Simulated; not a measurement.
# B2SiHF: results and run times by method

B2SiHF has 5 atoms, and is taken here as neutral and with spin multiplicity 1. A run at the CCSD(T)/def2-TZVPP level (149 basis functions) took 15 s, on 2 threads of an Arm Neoverse V1. Every run below took under a minute.

Neighbour distances: B–Si 1.87 to 2.43 Å, B–F 1.28 Å, B–B 1.53 Å, B–H 1.19 Å. Single points, computed with an electronic-structure code. Hardware for each run: 2 threads of an Arm Neoverse V1.
- PBE0 (def2-TZVPD, 166 functions; also forces): 2.8 s; energy −439.34686 hartree, HOMO–LUMO gap 3.06 eV, dipole 0.41 D
- CCSD(T) (def2-TZVPP, 149 functions; 8 frozen orbitals): 15 s; energy −438.90041 hartree, correlation energy −0.59050 hartree

No ratio is drawn from the two times, since the runs differ in settings.

The CCSD(T)/def2-TZVPP run was launched with `dft run input.yaml --threads 2 --pin off --max-ram 4350MiB --events-out events.jsonl --progress --plain --runs-dir runs`.

Times are wall-clock times, each measured once on a shared host, where other jobs can slow it. The program was a development build of December 2026, and later builds may differ in speed. Unless noted, its times include a search for a lower state from other starts. The results hold for the settings shown, and need not be converged.
